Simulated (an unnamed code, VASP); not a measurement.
# How long does r²SCAN take for Na9?

The system is a slab of composition Na9. A run at the r²SCAN level (9 atoms, 8×8×1 k mesh) took 26 min in VASP, with 1 MPI rank on an Intel Xeon.

Starting cell: 9 atoms, edges of 4.167, 4.167 and 32.669 Å, angles of 90°. Relaxation of the atoms, computed with the unnamed code. Settings: plane waves to 420 eV with PAW (an earlier set); an 8×8×1 k mesh; no spin polarisation; PBEsol. Result: no gap.

Another structure of this composition: 9 atoms, edges of 4.230, 4.230 and 32.920 Å, angles of 90°. Single point with forces and stress, run with VASP 6.6.1. Settings: plane waves to 440 eV with PAW (Na_pv); an 8×8×1 k mesh; no spin polarisation. r²SCAN took 26 min with 1 MPI rank on an Intel Xeon. Result: no gap, largest force 0.063 eV/Å.

The time of r²SCAN includes a first step with PBE, which took 5.4 min.

Each step of the r²SCAN run was launched with `mpirun -np 1 vasp_std > vasp.out`.

Times are wall-clock times, each measured once on a host shared with other jobs, which makes it rough. The unnamed code was a development build of December 2026. The results hold for the settings shown, and need not be converged.
